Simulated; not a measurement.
# Timings for C7H10MnO4P: PBE, MP2 and more

C7H10MnO4P has 23 atoms, and is taken here as neutral and with spin multiplicity 5, which need not be its ground state. A run at the MP2/def2-SVP level (253 basis functions) needed 18 s, on 6 threads of an Intel Xeon at 2.7 GHz, building on an earlier run. Every run below took under a minute.

Neighbour distances include: Mn–P 2.62 Å, Mn–C 1.98 to 2.06 Å, C–P 1.84 Å, C–O 1.16 to 1.17 Å. Single points, computed with an electronic-structure code. Settings: unrestricted; no search from other starts. Each run used 6 threads of an Intel Xeon at 2.7 GHz.

| Method | Basis | Energy (hartree) | Correlation energy (hartree) | Wall time | Notes |
| --- | --- | --- | --- | --- | --- |
| PBE-D4 | def2-SVP (253 functions) | −2064.30046 | – | 7.0 s | started from an earlier run |
| r²SCAN-D4 | def2-SVP (253 functions) | −2064.97050 | – | 14 s | started from an earlier run |
| HF | STO-3G (92 functions) | −2037.47532 | – | 7.0 s |  |
| BHLYP-D4 | def2-SVP (253 functions) | −2064.90543 | – | 15 s | started from an earlier run |
| PBE0-D4 | def2-SVP (253 functions) | −2064.30740 | – | 16 s | started from an earlier run |
| r²SCAN0-D4 | def2-SVP (253 functions) | −2064.80615 | – | 24 s | started from an earlier run |
| MP2 | def2-SVP (253 functions) | −2062.18398 | −2.11269 | 18 s | 21 frozen orbitals; started from an earlier run |

No ratio to PBE-D4/def2-SVP is drawn for the higher levels, because of a start from an earlier run. ⟨S²⟩ of the unrestricted determinant reaches 7.14, against 6.00 for a pure spin state.

The MP2/def2-SVP run was launched with `dft run in.yaml --threads 6 --pin off --events-out ev --progress --plain --max-ram 7833MiB`.

Times are wall-clock times, each measured once on a shared host, where other jobs can slow it. The program was a development build of December 2026, and later builds may differ in speed. Results belong to these settings; their convergence is not shown here.
